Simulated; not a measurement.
# LiSi11N16H at 3 levels of theory: results, times and hardware

The system is a supercell of composition LiSi11N16H with a charge of −1 per cell. A run at the HSE06 level (29 atoms, 1×1×1 shifted k mesh) finished in 24 s, on 8 threads of an Arm Neoverse V2, building on an earlier run. Every run below took under a minute.

Cell: 29 atoms, edges of 7.663, 7.663 and 5.852 Å, angles of 90°, 90° and 120°, 10.26 Å³ per atom. Single points with forces, computed with an electronic-structure code. Settings: a 1×1×1 shifted k mesh; spin-polarised; total moment held. Each run used 8 threads of an Arm Neoverse V2.

| Method | Basis | Gap (eV) | Largest force (eV/Å) | Net moment (μB) | Wall time | Notes |
| --- | --- | --- | --- | --- | --- | --- |
| PBE | PAW (an earlier set), 550 eV | 0.48 | 0.020 | 1.00 | 3.9 s |  |
| r²SCAN | PAW (an earlier set), 500 eV | 0.60 | 0.394 | 1.00 | 6.6 s |  |
| HSE06 | PAW (an earlier set), 420 eV | 1.26 | 0.406 | 1.00 | 24 s | started from an earlier run; also populations, field gradients and analysis of states |

No ratio to PBE is drawn for r²SCAN or HSE06, since the runs differ in settings. At one k point in this cell, the results of HSE06 may be off.

The HSE06 run was launched with `dft run input.yaml --threads 8 --pin off --max-ram 19783MiB --backend cpu --events-out ev --progress --plain --runs-dir out`.

Times are wall-clock times, each measured once on a host shared with other jobs, which makes it rough. The program was a development build of December 2026, and later builds may differ in speed. With spin, its times can include a search for a lower state. Gaps lie between the cell's highest filled and lowest empty level on the k mesh. The 1×1×1 mesh is coarse, and a denser one would cost more. The results hold for the settings shown, and need not be converged.
